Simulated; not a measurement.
# Timings for C4H3BClF: r²SCAN, CCSD(T) and more

C4H3BClF (SMILES FC1=CB(Cl)C=C1) has 10 atoms, and is taken here as neutral and with spin multiplicity 1. A run at the CCSD(T)/def2-SVP level (117 basis functions) finished in 9.0 s, on 2 threads of an Intel Xeon 6975P-C (Granite Rapids). Every run below took under ten seconds.

Neighbour distances include: B–Cl 1.75 Å, C–F 1.33 Å, C–C 1.35 to 1.51 Å, B–C 1.56 to 1.60 Å. Single points, run with an electronic-structure code. Hardware for each run: 2 threads of an Intel Xeon 6975P-C (Granite Rapids).
- MP2 (def2-TZVPP, 270 functions; 11 frozen orbitals): 6.3 s; energy −738.10125 hartree, correlation energy −1.14071 hartree
- CCSD(T) (def2-SVP, 117 functions; 11 frozen orbitals): 9.0 s; energy −737.46546 hartree, correlation energy −0.98077 hartree

No ratio is drawn from the two times, since the runs differ in settings.

Another geometry was used too. Neighbour distances include: B–Cl 1.68 Å, C–F 1.34 Å, C–C 1.34 to 1.48 Å, B–C 1.57 to 1.59 Å. Single point, computed with an electronic-structure code. Settings: def2-SVP (117 functions); no search from other starts. r²SCAN-D4 took 1.2 s on 2 threads of an Intel Xeon 6975P-C (Granite Rapids). Result: energy −738.58731 hartree, HOMO–LUMO gap 2.28 eV.

The CCSD(T)/def2-SVP run was launched with `dft run input.yaml --threads 2 --pin off --max-ram 5220MiB --events-out events.jsonl --progress --plain --runs-dir runs`.

Times are wall-clock times, each measured once on a shared host, where other jobs can slow it. The times of the program are those of a development build of December 2026. Unless noted, its times include a search for a lower state from other starts. Results belong to these settings; their convergence is not shown here.
